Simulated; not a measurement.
# What HF and r²SCAN cost for CHFInSi

CHFInSi has 5 atoms, and is taken here as neutral and with spin multiplicity 2. A run at the r²SCAN-D4/def2-SVP level (77 basis functions) needed 4.5 s, on 1 thread of an Intel Xeon Platinum 8375C (Ice Lake).

Neighbour distances include: In–Si 3.11 Å, In–F 2.46 Å, In–C 2.35 Å, Si–F 1.88 Å. Single points, computed with an electronic-structure code. Settings: unrestricted. Hardware for each run: 1 thread of an Intel Xeon Platinum 8375C (Ice Lake).
- r²SCAN-D4 (def2-SVP, 77 functions; no search from other starts; core potential): 4.5 s; energy −617.92708 hartree
- HF (STO-3G, 47 functions): 11 s; energy −6104.36592 hartree

No cost ratio is given, since the runs differ in settings. ⟨S²⟩ of the unrestricted determinant reaches 1.20, against 0.75 for a pure spin state.

The r²SCAN-D4/def2-SVP run was launched with `dft run input.yaml --threads 1 --pin off --max-ram 2610MiB --events-out events.jsonl --progress --plain --runs-dir runs`.

Each time is the wall time of a single run on a host shared with other jobs, which makes it rough. The program was a development build of December 2026, and later builds may differ in speed. Unless noted, its times include a search for a lower state from other starts. Results belong to these settings; their convergence is not shown here.
